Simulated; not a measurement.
# C5H5Cl2F at 3 levels of theory: results, times and hardware

C5H5Cl2F (SMILES FC=CC(=CCl)CCl) has 13 atoms, and is taken here as neutral and with spin multiplicity 1. A run at the CCSD(T)/def2-SVP level (145 basis functions) needed 34 s, on 4 threads of an Arm Neoverse V1. Every run below took under a minute.

Neighbour distances: C–Cl 1.73 to 1.82 Å, C–F 1.33 Å, C–C 1.34 to 1.50 Å, C–H 1.09 to 1.10 Å. Single points, computed with an electronic-structure code. Hardware for each run: 4 threads of an Arm Neoverse V1.

| Method | Basis | Energy (hartree) | Correlation energy (hartree) | Wall time | Notes |
| --- | --- | --- | --- | --- | --- |
| MP2 | def2-TZVPP (340 functions) | −1212.20632 | −1.43134 | 12 s | 16 frozen orbitals |
| CCSD(T) | def2-SVP (145 functions) | −1211.33654 | −1.21825 | 34 s | 16 frozen orbitals |

No cost ratio is given, since the runs differ in settings.

Another geometry was used too. Neighbour distances: C–Cl 1.71 to 1.80 Å, C–F 1.34 Å, C–C 1.33 to 1.49 Å, C–H 1.08 to 1.09 Å. Single point, run with an electronic-structure code. Settings: def2-SVP (145 functions); no search from other starts. r²SCAN-D4 took 2.0 s on 4 threads of an Arm Neoverse V1. Result: energy −1213.01516 hartree.

The CCSD(T)/def2-SVP run was launched with `dft run input.yaml --threads 4 --pin off --max-ram 7830MiB --events-out events.jsonl --progress --plain --runs-dir runs`.

Each time is the wall time of a single run on a host shared with other jobs, which makes it rough. The times of the program are those of a development build of December 2026. Unless noted, its times include a search for a lower state from other starts. Results belong to these settings; their convergence is not shown here.
